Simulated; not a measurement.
# C5H5FN2O: results and run times by method

C5H5FN2O (SMILES COc1cnc(F)cn1) has 14 atoms, and is taken here as neutral and with spin multiplicity 1. A run at the CCSD(T)/def2-SVP level (151 basis functions) took 2.4 min, on 2 threads of an Intel Xeon at 2.5 GHz (Skylake/Cascade Lake). Every run below took under five minutes.

Neighbour distances include: C–F 1.33 Å, C–O 1.34 to 1.42 Å, C–N 1.32 to 1.34 Å, C–C 1.39 to 1.41 Å. Single points, computed with an electronic-structure code. Each one ran with 2 threads of an Intel Xeon at 2.5 GHz (Skylake/Cascade Lake).
- MP2 (def2-TZVPP, 349 functions; 9 frozen orbitals): 48 s; energy −477.27502 hartree, correlation energy −1.66123 hartree
- CCSD(T) (def2-SVP, 151 functions; 9 frozen orbitals): 2.4 min; energy −476.47993 hartree, correlation energy −1.42061 hartree

No cost ratio is given, since the runs differ in settings.

Another geometry was used too. Neighbour distances include: C–F 1.34 Å, C–O 1.33 to 1.42 Å, C–N 1.31 to 1.33 Å, C–C 1.38 to 1.41 Å. Single point, computed with an electronic-structure code. Settings: def2-SVP (151 functions); no search from other starts. r²SCAN-D4 took 6.9 s on 2 threads of an Intel Xeon at 2.5 GHz (Skylake/Cascade Lake). Result: energy −477.49046 hartree, HOMO–LUMO gap 3.82 eV.

The CCSD(T)/def2-SVP run was launched with `dft run input.yaml --threads 2 --pin off --max-ram 5220MiB --events-out events.jsonl --progress --plain --runs-dir runs`.

Each time is the wall time of a single run on a shared host, where other jobs can slow it. The times of the program are those of a development build of December 2026. Unless noted, its times include a search for a lower state from other starts. The results hold for the settings shown, and need not be converged.
